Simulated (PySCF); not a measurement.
# How long does PBE0 take for C12H11PS?

C12H11PS (SMILES S=[PH](c1ccccc1)c1ccccc1) has 25 atoms, and is taken here as neutral and with spin multiplicity 1. An NMR calculation at the PBE0/pcSseg-1 level (307 basis functions) finished in 90 s in PySCF, on 1 thread of an Arm Neoverse V2. Every run below took under five minutes.

Neighbour distances include: P–S 1.95 Å, C–P 1.82 to 1.83 Å, C–C 1.39 to 1.40 Å, P–H 1.43 Å. NMR calculations, run with PySCF 2.14.0 (with in-house routines). Settings: pcSseg-1 (307 functions); density fitting. Hardware for each run: 1 thread of an Arm Neoverse V2.
- KT3: 1.8 min; mean C shielding 58.6 ppm, mean H shielding 23.85 ppm, HOMO–LUMO gap 3.36 eV
- PBE0 (also field gradients): 90 s; mean C shielding 48.4 ppm, mean H shielding 23.48 ppm, HOMO–LUMO gap 5.18 eV

No cost ratio is given, since the runs differ in settings.

Times are wall-clock times, each measured once on a host shared with other jobs, which makes it rough. Results belong to these settings; their convergence is not shown here.
